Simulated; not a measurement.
# CH8Al2Si: results and run times by method

CH8Al2Si has 12 atoms, and is taken here as neutral and with spin multiplicity 1. A run at the r²SCAN-D4/def2-SVP level (108 basis functions) needed 1.2 s, on 2 threads of an Intel Xeon 6975P-C (Granite Rapids). Every run below took under ten seconds.

Neighbour distances include: Al–Al 2.65 Å, Si–C 1.80 Å, Al–C 2.09 Å, Si–H 1.47 Å. Single points, computed with an electronic-structure code. Each run used 2 threads of an Intel Xeon 6975P-C (Granite Rapids).
- r²SCAN-D4 (def2-SVP, 108 functions; no search from other starts): 1.2 s; energy −816.82256 hartree, HOMO–LUMO gap 2.95 eV
- HF (STO-3G, 40 functions): 0.14 s; energy −805.58515 hartree

No ratio is drawn from the two times, since the runs differ in settings.

The r²SCAN-D4/def2-SVP run was launched with `dft run input.yaml --threads 2 --pin off --max-ram 4350MiB --events-out events.jsonl --progress --plain --runs-dir runs`.

Each time is the wall time of a single run on a shared host, where other jobs can slow it. The program was a development build of December 2026, and later builds may differ in speed. Unless noted, its times include a search for a lower state from other starts. Results belong to these settings; their convergence is not shown here.
